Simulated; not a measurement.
# The cost of calculations on SiF4

The system is a sheet of composition SiF4. A run at the r²SCAN level (5 atoms, 6×6×1 k mesh) took 1.8 min, on 1 thread of an Arm Neoverse V1. Every run below took under five minutes.

Cell: 5 atoms, edges of 3.605, 3.605 and 30.025 Å, angles of 90°. Single points with forces, stress, bands on a path, DOS, Bader charges, populations and fields on a grid, run with an electronic-structure code. Settings: a 6×6×1 k mesh; no spin polarisation. Each run used 1 thread of an Arm Neoverse V1.
- PBE (plane waves to 420 eV with PAW): 52 s; gap 6.79 eV, largest force 0.001 eV/Å
- r²SCAN (plane waves to 500 eV with PAW): 1.8 min; gap 7.87 eV, largest force 0.679 eV/Å

No ratio is drawn from the two times, since the runs differ in settings.

The r²SCAN run was launched with `dft run input.yaml --threads 1 --pin off --max-ram 2048MiB --backend cpu --events-out ev --progress --plain --runs-dir out`.

Times are wall-clock times, each measured once on a shared host, where other jobs can slow it. The program was a development build of December 2026, and later builds may differ in speed. Gaps are read on the k mesh, which can miss the band edges. The results hold for the settings shown, and need not be converged.
